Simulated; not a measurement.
# What PBE and r²SCAN cost for HfF7

The system is a crystal of composition HfF7. A run at the r²SCAN level (16 atoms, 4×4×2 k mesh) needed 24 s, on 1 thread of an AMD EPYC 9R45 (Zen 5). Every run below took under a minute.

Cell: 16 atoms, space group Pmmm, edges of 5.752, 6.130 and 10.487 Å, angles of 90°, 23.11 Å³ per atom. Single points with forces and stress, computed with an electronic-structure code. Settings: no spin polarisation. Each one ran with 1 thread of an AMD EPYC 9R45 (Zen 5).
- PBE (plane waves to 420 eV with PAW; 2×2×2 mesh): 4.0 s; gap 2.75 eV, pressure 0.0 GPa, largest force 0.013 eV/Å
- r²SCAN (plane waves to 500 eV with PAW; 4×4×2 mesh): 24 s; gap 3.69 eV, pressure −1.9 GPa, largest force 0.670 eV/Å

No cost ratio is given, since the runs differ in settings.

The r²SCAN run was launched with `dft run input.yaml --threads 1 --pin off --max-ram 2560MiB --backend cpu --events-out ev --progress --plain --runs-dir out`.

Each time is the wall time of a single run on a host shared with other jobs, which makes it rough. The program was a development build of December 2026, and later builds may differ in speed. Gaps are read on the k mesh, which can miss the band edges. Results belong to these settings; their convergence is not shown here.
